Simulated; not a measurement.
# Timings for Rb7: PBE, RPA@PBE and more

Rb7 has 7 atoms, and is taken here with a charge of −1 and with spin multiplicity 1. A run at the RPA@PBE/def2-TZVPD level (231 basis functions) finished in 19 s, on 4 threads of an Arm Neoverse V1, building on an earlier run. Every run below took under a minute.

Neighbour distances: Rb–Rb 4.57 to 5.12 Å. Single points, run with an electronic-structure code. Settings: def2-TZVPD (231 functions); no search from other starts; core potential; started from an earlier run. Each run used 4 threads of an Arm Neoverse V1.

| Method | Energy (hartree) | Correlation energy (hartree) | HOMO–LUMO gap (eV) | Wall time | Notes |
| --- | --- | --- | --- | --- | --- |
| PBE | −168.72737 | – | 0.47 | 9.5 s | also forces |
| B97M-V | −168.87742 | – | 0.40 | 50 s |  |
| r²SCAN | −168.80201 | – | 0.54 | 18 s |  |
| HF | −166.62261 | – | 2.39 | 3.9 s |  |
| PBE0 | −168.71271 | – | 1.04 | 12 s |  |
| r²SCANh | −168.76295 | – | 0.76 | 19 s |  |
| MP2 | −167.23467 | −0.61205 | – | 8.5 s | no frozen orbitals |
| RPA@PBE | −167.59343 | −0.99277 | – | 19 s | no frozen orbitals |

No ratio to PBE is drawn for the higher levels, since the runs differ in settings. The highest filled level lies above zero in at least one run, where the extra charge is then held only by the finite basis.

The RPA@PBE run was launched with `dft run in.yaml --threads 4 --pin off --events-out ev --progress --plain --max-ram 4787MiB`.

Each time is the wall time of a single run on a host shared with other jobs, which makes it rough. The times of the program are those of a development build of December 2026. Results belong to these settings; their convergence is not shown here.
